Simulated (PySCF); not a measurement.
# What CAM-B3LYP and PBE0 cost for LiHClF

LiHClF has 4 atoms, and is taken here as neutral and with spin multiplicity 1. An NMR calculation at the PBE0/pcSseg-3 level (221 basis functions) needed 25 s in PySCF, on 1 thread of an Arm Neoverse N1. Every run below took under a minute.

Neighbour distances: Li–Cl 2.14 Å, Li–F 1.87 Å, F–H 0.99 Å, Li–H 1.88 Å. TDDFT calculation with polarisability, computed with PySCF 2.14.0 (with in-house routines). Settings: def2-TZVPD (112 functions); density fitting. CAM-B3LYP (6 singlets and 2 triplets) took 7.6 s on 1 thread of an Arm Neoverse N1. Result: lowest singlet excitation 5.88 eV, HOMO–LUMO gap 8.60 eV.

The geometry is the same as above. NMR calculation with field gradients, computed with PySCF 2.14.0 (with in-house routines). Settings: pcSseg-3 (221 functions); density fitting. PBE0 took 25 s on 1 thread of an Arm Neoverse N1. Result: mean H shielding 18.90 ppm, HOMO–LUMO gap 6.85 eV.

Times are wall-clock times, each measured once on a host shared with other jobs, which makes it rough. The results hold for the settings shown, and need not be converged.
